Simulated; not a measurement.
# Timings for Si4H2O9: PBE, MP2 and more

Si4H2O9 has 15 atoms, and is taken here as neutral and with spin multiplicity 1. A run at the MP2/def2-SVP level (208 basis functions) needed 12 s, on 6 threads of an Intel Xeon at 2.5 GHz, building on an earlier run.

Neighbour distances include: Si–Si 2.77 Å, Si–O 1.54 to 1.70 Å, O–O 1.48 Å, Si–H 1.48 Å. Single points, run with an electronic-structure code. Settings: no search from other starts. Hardware for each run: 6 threads of an Intel Xeon at 2.5 GHz.
- PBE-D4 (def2-TZVP, 439 functions; started from an earlier run; also forces): 25 s; energy −1835.75247 hartree, HOMO–LUMO gap 3.58 eV, dipole 6.35 D
- r²SCAN-D4 (def2-TZVP, 439 functions; started from an earlier run): 27 s; energy −1836.60875 hartree, HOMO–LUMO gap 4.13 eV
- HF (STO-3G, 83 functions): 2.4 s; energy −1808.30180 hartree, HOMO–LUMO gap 14.80 eV
- BHLYP-D4 (def2-TZVP, 439 functions; started from an earlier run): 43 s; energy −1836.71085 hartree, HOMO–LUMO gap 9.03 eV
- PBE0-D4 (def2-TZVP, 439 functions; started from an earlier run): 47 s; energy −1835.81704 hartree, HOMO–LUMO gap 6.39 eV
- MP2 (def2-SVP, 208 functions; 29 frozen orbitals; started from an earlier run): 12 s; energy −1832.12317 hartree, correlation energy −1.98658 hartree

No ratio to PBE-D4/def2-TZVP is drawn for the higher levels, since the runs differ in settings.

The MP2/def2-SVP run was launched with `dft run in.yaml --threads 6 --pin off --events-out ev --progress --plain --max-ram 7833MiB`.

Times are wall-clock times, each measured once on a host shared with other jobs, which makes it rough. The times of the program are those of a development build of December 2026. The results hold for the settings shown, and need not be converged.
